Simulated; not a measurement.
# The cost of calculations on MnCoGe

The system is a crystal of composition MnCoGe. A relaxation of cell and atoms at the r²SCAN level (6 atoms, 12×12×8 k mesh) took 4.8 min, on 4 threads of an Intel Xeon Platinum 8375C (Ice Lake). Every run below took under five minutes.

Starting cell: 6 atoms, space group P6_3/mmc, edges of 4.091, 4.091 and 5.144 Å, angles of 90°, 90° and 120°, 12.43 Å³ per atom. Relaxations of cell and atoms, run with an electronic-structure code. Settings: a 12×12×8 k mesh.

| Method | Basis | Relaxed volume (Å³/atom) | Gap (eV) | Net moment (μB) | Wall time | Hardware | Notes |
| --- | --- | --- | --- | --- | --- | --- | --- |
| PBE | PAW, 420 eV | 11.74 | none | – | 2.7 min | 1 thread, Arm Neoverse V1 | no spin polarisation |
| r²SCAN | PAW, 500 eV | 12.74 | none | 8.68 | 4.8 min | 4 threads, Intel Xeon Platinum 8375C (Ice Lake) | spin-polarised; also populations |

No cost ratio is given, since the runs differ in hardware and settings.

The r²SCAN run was launched with `dft run input.yaml --threads 4 --pin off --max-ram 10240MiB --backend cpu --events-out ev --progress --plain --runs-dir out`.

Times are wall-clock times, each measured once on a host shared with other jobs, which makes it rough. The times of the program are those of a development build of December 2026. With spin, its times can include a search for a lower state. Some runs may not have reached the lowest state. The results hold for the settings shown, and need not be converged.
